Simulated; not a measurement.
What LDA and r²SCAN cost for TaN

The system is a periodic cell of composition TaN. A run at the r²SCAN level (36 atoms, 2×2×3 k mesh) finished in 5.0 s, on 8 threads of an Intel Xeon 6975P-C (Granite Rapids). Every run below took under ten seconds.

Cell: 36 atoms, space group P-62m, edges of 8.969, 8.969 and 5.792 Å, angles of 90°, 90° and 120°, 11.21 Å³ per atom. Single points with forces and stress, computed with an electronic-structure code. Settings: no spin polarisation. Each one ran with 8 threads of an Intel Xeon 6975P-C (Granite Rapids).

Method  Basis                         k mesh  Gap (eV)  Pressure (GPa)  Largest force (eV/Å)  Wall time
LDA     PAW (an earlier set), 420 eV  2×2×3   0.60      −6.4            0.027                 2.5 s
PBEsol  PAW (an earlier set), 420 eV  3×3×4   none      0.0             0.020                 5.4 s
r²SCAN  PAW (an earlier set), 500 eV  2×2×3   0.50      4.3             0.014                 5.0 s

No ratio to LDA is drawn for r²SCAN, since the runs differ in settings.

The r²SCAN run was launched with:
    dft run input.yaml --threads 8 --pin off --max-ram 18841MiB --backend cpu --events-out ev --progress --plain --runs-dir out

Times are wall-clock times, each measured once on a host shared with other jobs, which makes it rough. The times of the program are those of a development build of December 2026. Gaps are read on the k mesh, which can miss the band edges. Results belong to these settings; their convergence is not shown here.
